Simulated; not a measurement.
# ReAl: results and run times by method

The system is a crystal of composition ReAl. A relaxation of cell and atoms at the r²SCAN level (4 atoms, 14×14×8 k mesh) needed 93 s, on 1 thread of an Intel Xeon Platinum 8488C (Sapphire Rapids). Every run below took under five minutes.

Starting cell: 4 atoms, space group P4/nmm, edges of 3.104, 3.104 and 5.976 Å, angles of 90°, 14.39 Å³ per atom. Relaxations of cell and atoms, computed with an electronic-structure code. Settings: a 14×14×8 k mesh; no spin polarisation. Hardware for each run: 1 thread of an Intel Xeon Platinum 8488C (Sapphire Rapids).

| Method | Basis | Relaxed volume (Å³/atom) | Gap (eV) | Wall time |
| --- | --- | --- | --- | --- |
| PBE-D3(BJ) | PAW, 420 eV | 14.00 | none | 48 s |
| r²SCAN | PAW, 500 eV | 14.11 | none | 93 s |

No cost ratio is given, since the runs differ in settings.

The r²SCAN run was launched with `dft run input.yaml --threads 1 --pin off --max-ram 2560MiB --backend cpu --events-out ev --progress --plain --runs-dir out`.

Each time is the wall time of a single run on a shared host, where other jobs can slow it. The times of the program are those of a development build of December 2026. The results hold for the settings shown, and need not be converged.
